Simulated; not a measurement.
What PBE and PBE0 cost for In4N4H14

In4N4H14 has 22 atoms, and is taken here as neutral and with spin multiplicity 3, which need not be its ground state. A run at the PBE0-D4/def2-TZVP level (408 basis functions) took 13 s, on one NVIDIA H100 GPU and 2 threads of an AMD EPYC 7R13 (Zen 3). Every run below took under a minute.

Neighbour distances: In–N 2.19 to 2.30 Å, In–H 1.74 to 1.75 Å, N–H 1.03 to 1.04 Å. Single points, run with an electronic-structure code. Settings: def2-TZVP (408 functions); unrestricted; no search from other starts; density fitting; core potential. Each run used one NVIDIA H100 GPU and 2 threads of an AMD EPYC 7R13 (Zen 3).

Method   Energy (hartree)  Wall time  Notes
PBE-D4   −987.73533        9.0 s      started from an earlier run
PBE0-D4  −987.73057        13 s

No cost ratio is given, since the runs differ in settings.

The PBE0-D4 run was launched with:
    dft run in.yaml --threads 2 --pin off --events-out ev --progress --plain --max-ram 32768MiB --backend cuda --devices 0, --max-vram 18GiB

Times are wall-clock times, each measured once on a host shared with other jobs, which makes it rough. Other jobs may have used the GPU too. The times of the program are those of a development build of December 2026. The results hold for the settings shown, and need not be converged.
